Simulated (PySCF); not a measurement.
What HF and ωB97X cost for C2H6DyO2

C2H6DyO2 has 11 atoms, and is taken here with a charge of +1 and with spin multiplicity 1. A run at the ωB97X level (119 basis functions) needed 8.3 s in PySCF, on 2 threads of an Arm Neoverse V2, building on an earlier run. Every run below took under ten seconds.

Neighbour distances: Dy–O 1.96 Å, Dy–C 3.34 Å, C–O 1.40 Å, C–H 1.10 Å. Single points with forces, computed with PySCF 2.14.0. Settings: Dy lcecp-1-SVP with ECP55, O def2-SVP, C def2-SVP, H def2-SVP (119 functions); density fitting; 9 f electrons in the core, outside the multiplicity; started from an earlier run. Hardware for each run: 2 threads of an Arm Neoverse V2.

Method  Energy (hartree)  HOMO–LUMO gap (eV)  Wall time
HF      −265.31597        10.99               2.9 s
ωB97X   −266.98609        9.68                8.3 s

No cost ratio is given, because of a start from an earlier run.

The ωB97X run was launched with:
    OMP_NUM_THREADS=2 python run.py

Times are wall-clock times, each measured once on a shared host, where other jobs can slow it. Results belong to these settings; their convergence is not shown here.
